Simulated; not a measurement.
Timings for WNH3: PBE, CCSDT(Q) and more

WNH3 has 5 atoms, and is taken here as neutral and with spin multiplicity 5, which need not be its ground state. A run at the CCSDT(Q)/def2-SVP level (61 basis functions) needed 9.5 s, on one NVIDIA H100 GPU and 2 threads of an AMD EPYC 7R13 (Zen 3).

Neighbour distances: W–N 2.16 Å, N–H 1.02 Å. Single points, run with an electronic-structure code. Settings: def2-SVP (61 functions); unrestricted; core potential.

Method    Energy (hartree)  Correlation energy (hartree)  Wall time  Hardware                                            Notes
PBE       −123.42684        –                             10 s       1 thread, AMD EPYC 7R13 (Zen 3)
r²SCAN    −123.46661        –                             4.3 s      1 thread, AMD EPYC 7R13 (Zen 3)
HF        −122.48563        –                             2.0 s      1 thread, AMD EPYC 7R13 (Zen 3)
B3LYP     −123.49240        –                             3.1 s      1 thread, AMD EPYC 7R13 (Zen 3)
PBE0      −123.39076        –                             3.1 s      1 thread, AMD EPYC 7R13 (Zen 3)
ωB97M-V   −123.34611        –                             12 s       1 thread, AMD EPYC 7R13 (Zen 3)
B2PLYP    −123.19785        –                             3.4 s      1 thread, AMD EPYC 7R13 (Zen 3)                     5 frozen orbitals
RPA@PBE   −122.93194        −0.47840                      16 s       1 thread, AMD EPYC 7R13 (Zen 3)                     5 frozen orbitals
CCSD(T)   −122.78917        −0.30355                      7.5 s      1 thread, AMD EPYC 7R13 (Zen 3)                     5 frozen orbitals
CCSDT(Q)  −122.79096        −0.30533                      9.5 s      1 × NVIDIA H100 + 2 threads, AMD EPYC 7R13 (Zen 3)  5 frozen orbitals

No ratio to PBE is drawn for the higher levels, because of different hardware or searches for a lower state. ⟨S²⟩ of the unrestricted determinant reaches 6.28, against 6.00 for a pure spin state. CCSDT(Q) lies 1.79 millihartree below CCSD(T). The T1 diagnostic reaches 0.047, so coupled cluster is less dependable here than usual.

The CCSDT(Q) run was launched with:
    dft run in.yaml --threads 2 --pin off --events-out ev --progress --plain --max-ram 16896MiB --backend cuda --devices 0, --max-vram 18GiB

Times are wall-clock times, each measured once on a shared host, where other jobs can slow it. Other jobs may have used the GPU too. The program was a development build of December 2026, and later builds may differ in speed. Unless noted, its times include a search for a lower state from other starts. Results belong to these settings; their convergence is not shown here.
